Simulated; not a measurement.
# Timings for CH2AlClF: r²SCAN, CCSD(T) and more

CH2AlClF (SMILES [F][Al]1[CH2][Cl]->1) has 6 atoms, and is taken here as neutral and with spin multiplicity 2. A run at the CCSD(T)/def2-SVP level (74 basis functions) took 11 s, on 1 thread of an Intel Xeon Platinum 8259CL (Cascade Lake). Every run below took under a minute.

Neighbour distances include: Al–Cl 2.65 Å, C–Cl 1.84 Å, Al–F 1.67 Å, Al–C 1.98 Å. Single points, run with an electronic-structure code. Settings: unrestricted. Each one ran with 1 thread of an Intel Xeon Platinum 8259CL (Cascade Lake).

| Method | Basis | Energy (hartree) | Correlation energy (hartree) | Dipole (D) | Wall time | Notes |
| --- | --- | --- | --- | --- | --- | --- |
| PBE0 | def2-TZVPD (184 functions) | −841.49299 | – | 2.45 | 20 s | also forces |
| MP2 | def2-TZVPP (174 functions) | −840.68322 | −0.66738 | – | 7.5 s | 12 frozen orbitals |
| CCSD(T) | def2-SVP (74 functions) | −840.14072 | −0.54490 | – | 11 s | 12 frozen orbitals |

No ratio to PBE0/def2-TZVPD is drawn for MP2/def2-TZVPP or CCSD(T)/def2-SVP, since the runs differ in settings.

Another geometry was used too. Neighbour distances include: Al–Cl 2.41 Å, C–Cl 1.82 Å, Al–F 1.66 Å, Al–C 2.05 Å. Single point, computed with an electronic-structure code. Settings: def2-SVP (74 functions); unrestricted; no search from other starts. r²SCAN-D4 took 4.5 s on 1 thread of an Intel Xeon Platinum 8259CL (Cascade Lake). Result: energy −841.35637 hartree.

The CCSD(T)/def2-SVP run was launched with `dft run input.yaml --threads 1 --pin off --max-ram 2610MiB --events-out events.jsonl --progress --plain --runs-dir runs`.

Each time is the wall time of a single run on a shared host, where other jobs can slow it. The program was a development build of December 2026, and later builds may differ in speed. Unless noted, its times include a search for a lower state from other starts. Results belong to these settings; their convergence is not shown here.
